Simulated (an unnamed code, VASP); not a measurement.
# What r²SCAN cost for Cd3ZnS4

The system is a crystal of composition Cd3ZnS4. A relaxation of cell and atoms at the r²SCAN+rVV10 level (8 atoms, 8×8×8 k mesh) finished in 2.1 min in the unnamed code, on 2 threads of an AMD EPYC 7R13 (Zen 3).

Starting cell: 8 atoms, space group R-3m, edges of 12.486 Å, angles of 17.3°, 18.67 Å³ per atom. Relaxation of cell and atoms, run with the unnamed code. Further output: fields on a grid. Settings: plane waves to 500 eV with PAW; an 8×8×8 k mesh; no spin polarisation. r²SCAN+rVV10 took 2.1 min on 2 threads of an AMD EPYC 7R13 (Zen 3). Result: relaxed volume 18.98 Å³/atom, gap 0.59 eV.

The cell is the same as at the start above. Single point with forces, stress and fields on a grid, computed with VASP 6.6.1. Settings: plane waves to 500 eV with PAW (Cd, S, Zn); a 6×6×6 k mesh; no spin polarisation; PBEsol. Result: gap 0.07 eV, pressure 0.5 GPa, largest force 0.029 eV/Å.

The r²SCAN+rVV10 run was launched with `dft run input.yaml --threads 2 --pin off --max-ram 20275MiB --backend cpu --events-out ev --progress --plain --runs-dir out`.

Times are wall-clock times, each measured once on a host shared with other jobs, which makes it rough. The unnamed code was a development build of December 2026, and later builds may differ in speed. Gaps are read on the k mesh, which can miss the band edges. The results hold for the settings shown, and need not be converged.
